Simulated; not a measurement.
# How long does PBE0 take for As2Te4?

As2Te4 has 6 atoms, and is taken here with a charge of −1 and with spin multiplicity 2. A run at the PBE0-D4/def2-TZVPD level (344 basis functions) finished in 54 s, on 4 threads of an Arm Neoverse V1, building on an earlier run. Every run below took under a minute.

Neighbour distances: As–Te 2.48 to 2.90 Å. Single points, computed with an electronic-structure code. Settings: def2-TZVPD (344 functions); unrestricted; no search from other starts; core potential; started from an earlier run. Each one ran with 4 threads of an Arm Neoverse V1.
- PBE-D4 (also forces): 24 s; energy −5543.43091 hartree
- r²SCAN-D4: 43 s; energy −5544.49832 hartree
- PBE0-D4: 54 s; energy −5543.60194 hartree

No ratio to PBE-D4 is drawn for r²SCAN-D4 or PBE0-D4, since the runs differ in settings.

The PBE0-D4 run was launched with `dft run in.yaml --threads 4 --pin off --events-out ev --progress --plain --max-ram 6963MiB`.

Each time is the wall time of a single run on a host shared with other jobs, which makes it rough. The times of the program are those of a development build of December 2026. Results belong to these settings; their convergence is not shown here.
